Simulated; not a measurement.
# The cost of calculations on Li2AlO

The system is a crystal of composition Li2AlO. A run at the r²SCAN level (4 atoms, 12×12×12 k mesh) finished in 20 s, on 1 thread of an Intel Xeon Platinum 8488C (Sapphire Rapids). Every run below took under five minutes.

Cell: 4 atoms, space group R3m, edges of 5.905 Å, angles of 33°, 13.56 Å³ per atom. Single points with forces and stress, computed with an electronic-structure code. Settings: a 12×12×12 k mesh; no spin polarisation. Each one ran with 1 thread of an Intel Xeon Platinum 8488C (Sapphire Rapids).

| Method | Basis | Gap (eV) | Pressure (GPa) | Largest force (eV/Å) | Wall time | Notes |
| --- | --- | --- | --- | --- | --- | --- |
| PBE | PAW, 420 eV | none | 0.0 | 0.002 | 59 s | also bands on a path, DOS, Bader charges, populations and fields on a grid |
| r²SCAN | PAW, 500 eV | none | −1.3 | 0.278 | 20 s |  |

No ratio is drawn from the two times, since the runs differ in settings.

The r²SCAN run was launched with `dft run input.yaml --threads 1 --pin off --max-ram 2560MiB --backend cpu --events-out ev --progress --plain --runs-dir out`.

Each time is the wall time of a single run on a shared host, where other jobs can slow it. The program was a development build of December 2026, and later builds may differ in speed. The results hold for the settings shown, and need not be converged.
